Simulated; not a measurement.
# How long does HSE06 take for In16GeP15H?

The system is a supercell of composition In16GeP15H with a charge of −1 per cell. A run at the HSE06 level (33 atoms, 1×1×1 shifted k mesh) took 51 s, on one NVIDIA H100 GPU and 2 threads of an AMD EPYC 7R13 (Zen 3), building on an earlier run. Every run below took under a minute.

Cell: 33 atoms, edges of 10.233 Å, angles of 109.5°, 25.00 Å³ per atom. Single points with forces, run with an electronic-structure code. Settings: a 1×1×1 shifted k mesh; spin-polarised; total moment held. Hardware for each run: one NVIDIA H100 GPU and 2 threads of an AMD EPYC 7R13 (Zen 3).
- LDA (plane waves to 420 eV with PAW (an earlier set)): 6.9 s; gap 0.16 eV, largest force 0.102 eV/Å, net moment 1.00 μB
- PBE (plane waves to 550 eV with PAW (an earlier set)): 3.9 s; gap 0.25 eV, largest force 0.030 eV/Å, net moment 1.00 μB
- r²SCAN (plane waves to 500 eV with PAW (an earlier set)): 11 s; gap 0.51 eV, largest force 0.108 eV/Å, net moment 1.00 μB
- HSE06 (plane waves to 420 eV with PAW (an earlier set); started from an earlier run; also populations, field gradients and analysis of states): 51 s; largest force 0.082 eV/Å

No ratio to PBE is drawn for r²SCAN or HSE06, since the runs differ in settings. At one k point in this cell, the results of HSE06 may be off.

Times are wall-clock times, each measured once on a shared host, where other jobs can slow it. Other jobs may have used the GPU too. The program was a development build of December 2026, and later builds may differ in speed. With spin, its times can include a search for a lower state. Gaps lie between the cell's highest filled and lowest empty level on the k mesh. The 1×1×1 mesh is coarse, and a denser one would cost more. Results belong to these settings; their convergence is not shown here.
